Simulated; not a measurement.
# The cost of calculations on C2H3BGa

C2H3BGa has 7 atoms, and is taken here with a charge of −1 and with spin multiplicity 1. A run at the CCSD(T)/def2-SVPD level (122 basis functions) finished in 16 s, on 2 threads of an Arm Neoverse V1. Every run below took under a minute.

Neighbour distances include: Ga–C 2.04 Å, C–C 1.38 Å, B–C 1.44 to 1.51 Å, Ga–H 1.69 Å. Single points, run with an electronic-structure code. Hardware for each run: 2 threads of an Arm Neoverse V1.

| Method | Basis | Energy (hartree) | Correlation energy (hartree) | Wall time | Notes |
| --- | --- | --- | --- | --- | --- |
| MP2 | def2-TZVPPD (216 functions) | −2026.00855 | −0.63425 | 6.3 s | 12 frozen orbitals |
| CCSD(T) | def2-SVPD (122 functions) | −2025.63184 | −0.61475 | 16 s | 12 frozen orbitals |

No cost ratio is given, since the runs differ in settings.

The CCSD(T)/def2-SVPD run was launched with `dft run input.yaml --threads 2 --pin off --max-ram 4350MiB --events-out events.jsonl --progress --plain --runs-dir runs`.

Times are wall-clock times, each measured once on a shared host, where other jobs can slow it. The program was a development build of December 2026, and later builds may differ in speed. Unless noted, its times include a search for a lower state from other starts. The results hold for the settings shown, and need not be converged.
